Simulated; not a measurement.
# C4H6N2OS at 2 levels of theory: results, times and hardware

C4H6N2OS (SMILES CSc1noc(C)n1) has 14 atoms, and is taken here as neutral and with spin multiplicity 1. A run at the r²SCAN-D4/def2-SVP level (146 basis functions) needed 2.1 s, on 4 threads of an Arm Neoverse V1. Every run below took under ten seconds.

Neighbour distances include: C–S 1.72 to 1.82 Å, N–O 1.37 Å, C–O 1.34 Å, C–N 1.30 to 1.37 Å. Single points, run with an electronic-structure code. Each run used 4 threads of an Arm Neoverse V1.
- r²SCAN-D4 (def2-SVP, 146 functions; no search from other starts): 2.1 s; energy −738.32747 hartree
- HF (STO-3G, 50 functions): 0.22 s; energy −727.61251 hartree

No cost ratio is given, since the runs differ in settings.

The r²SCAN-D4/def2-SVP run was launched with `dft run input.yaml --threads 4 --pin off --max-ram 7830MiB --events-out events.jsonl --progress --plain --runs-dir runs`.

Times are wall-clock times, each measured once on a host shared with other jobs, which makes it rough. The times of the program are those of a development build of December 2026. Unless noted, its times include a search for a lower state from other starts. Results belong to these settings; their convergence is not shown here.
